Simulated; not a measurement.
# Fe2InH3: results and run times by method

The system is a crystal of composition Fe2InH3. A run at the r²SCAN level (6 atoms, 12×12×4 k mesh) took 66 s, on 1 thread of an Arm Neoverse V1.

Cell: 6 atoms, space group P-3m1, edges of 2.846, 2.846 and 8.018 Å, angles of 90°, 90° and 120°, 9.37 Å³ per atom. Single points with forces, stress and populations, computed with an electronic-structure code. Settings: a 12×12×4 k mesh; spin-polarised. Hardware for each run: 1 thread of an Arm Neoverse V1.
- PBE (plane waves to 420 eV with PAW; started from an earlier run; also bands on a path, DOS, Bader charges and fields on a grid): 91 s; no gap, pressure 0.0 GPa, largest force 0.000 eV/Å, net moment 4.36 μB
- r²SCAN (plane waves to 500 eV with PAW): 66 s; no gap, pressure 1.2 GPa, largest force 0.194 eV/Å, net moment 5.05 μB

No cost ratio is given, since the runs differ in settings.

The r²SCAN run was launched with `dft run input.yaml --threads 1 --pin off --max-ram 2560MiB --backend cpu --events-out ev --progress --plain --runs-dir out`.

Each time is the wall time of a single run on a host shared with other jobs, which makes it rough. The times of the program are those of a development build of December 2026. With spin, its times can include a search for a lower state. Some runs may not have reached the lowest state. The results hold for the settings shown, and need not be converged.
